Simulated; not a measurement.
GaSiPH2F2: results and run times by method

GaSiPH2F2 (SMILES F[SiH]=[P][GaH][F]) has 7 atoms, and is taken here as neutral and with spin multiplicity 1. A run at the r²SCAN-D4/def2-SVP level (106 basis functions) finished in 1.2 s, on 2 threads of an Intel Xeon 6975P-C (Granite Rapids).

Neighbour distances include: Ga–P 2.34 Å, Ga–F 1.80 Å, Si–P 2.11 Å, Si–F 1.62 Å. Single points, run with an electronic-structure code. Each run used 2 threads of an Intel Xeon 6975P-C (Granite Rapids).

Method     Basis                     Energy (hartree)  HOMO–LUMO gap (eV)  Wall time  Notes
r²SCAN-D4  def2-SVP (106 functions)  −2755.93317       3.63                1.2 s      no search from other starts
HF         STO-3G (48 functions)     −2720.59131       –                   0.38 s

No ratio is drawn from the two times, since the runs differ in settings.

The r²SCAN-D4/def2-SVP run was launched with:
    dft run input.yaml --threads 2 --pin off --max-ram 4350MiB --events-out events.jsonl --progress --plain --runs-dir runs

Each time is the wall time of a single run on a shared host, where other jobs can slow it. The program was a development build of December 2026, and later builds may differ in speed. Unless noted, its times include a search for a lower state from other starts. Results belong to these settings; their convergence is not shown here.
